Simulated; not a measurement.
# How long does CCSD(T) take for C2H3FSi?

C2H3FSi has 7 atoms, and is taken here as neutral and with spin multiplicity 1. A run at the CCSD(T)/def2-TZVPP level (177 basis functions) took 40 s, on 2 threads of an Arm Neoverse V2. Every run below took under a minute.

Neighbour distances include: Si–C 1.86 Å, C–F 1.33 Å, C–C 1.33 Å, Si–H 1.53 Å. Single points, run with an electronic-structure code. Settings: def2-TZVPP (177 functions). Hardware for each run: 2 threads of an Arm Neoverse V2.

| Method | Energy (hartree) | Correlation energy (hartree) | HOMO–LUMO gap (eV) | Wall time | Notes |
| --- | --- | --- | --- | --- | --- |
| PBE-D4 | −467.00561 | – | – | 1.6 s |  |
| r²SCAN-D4 | −467.22740 | – | – | 3.6 s |  |
| B3LYP-D4 | −467.37973 | – | – | 2.3 s |  |
| PBE0-D4 | −467.03490 | – | 3.86 | 2.4 s |  |
| ωB97M-V | −467.26917 | – | – | 7.5 s |  |
| CCSD(T) | −466.57588 | −0.72429 | – | 40 s | 8 frozen orbitals |

On like hardware and at like settings, r²SCAN-D4 took about 2.2 times as long as PBE-D4, ωB97M-V about 4.7 times and CCSD(T) about 25 times.

The CCSD(T) run was launched with `dft run in.yaml --threads 2 --pin off --events-out ev --progress --plain --max-ram 4352MiB`.

Each time is the wall time of a single run on a shared host, where other jobs can slow it. The program was a development build of December 2026, and later builds may differ in speed. Unless noted, its times include a search for a lower state from other starts. Results belong to these settings; their convergence is not shown here.
